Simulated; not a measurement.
# La2HfO5 at 4 levels of theory: results, times and hardware

The system is a crystal of composition La2HfO5. A run at the HSE06 level (16 atoms, 4×4×2 k mesh) needed 2.9 min, on one NVIDIA H100 GPU and 2 threads of an AMD EPYC 7R13 (Zen 3). Every run below took under five minutes.

Cell: 16 atoms, space group Cmcm, edges of 6.368, 6.368 and 11.141 Å, angles of 90°, 90° and 141.5°, 17.56 Å³ per atom. Single points with forces, stress and bands on a path, run with an electronic-structure code. Settings: no spin polarisation. Each run used one NVIDIA H100 GPU and 2 threads of an AMD EPYC 7R13 (Zen 3).
- PBE (plane waves to 420 eV with PAW; 6×6×2 mesh; also fields on a grid): 13 s; gap 3.66 eV, pressure 1.8 GPa, largest force 0.250 eV/Å
- r²SCAN (plane waves to 500 eV with PAW; 6×6×2 mesh): 8.9 s; gap 4.01 eV, pressure 0.0 GPa, largest force 0.007 eV/Å
- HSE06 (plane waves to 420 eV with PAW; 4×4×2 mesh): 2.9 min; gap 5.05 eV, pressure −0.7 GPa, largest force 0.113 eV/Å
- PBE0 (plane waves to 420 eV with PAW; 4×4×2 mesh; also fields on a grid): 3.8 min; gap 5.79 eV, pressure −0.6 GPa, largest force 0.109 eV/Å

No ratio to PBE is drawn for r²SCAN, HSE06 or PBE0, since the runs differ in settings.

Starting cell: 16 atoms, space group Cmcm, edges of 6.379, 6.379 and 11.210 Å, angles of 90°, 90° and 141.3°, 17.81 Å³ per atom. Relaxation of cell and atoms, computed with an electronic-structure code. Settings: plane waves to 500 eV with PAW; a 6×6×2 k mesh; no spin polarisation. r²SCAN took 52 s on one NVIDIA H100 GPU and 2 threads of an AMD EPYC 7R13 (Zen 3). Result: relaxed volume 17.56 Å³/atom, gap 4.01 eV.

Each time is the wall time of a single run on a host shared with other jobs, which makes it rough. Other jobs may have used the GPU too. The program was a development build of December 2026, and later builds may differ in speed. Gaps are read on the k mesh, which can miss the band edges. Results belong to these settings; their convergence is not shown here.
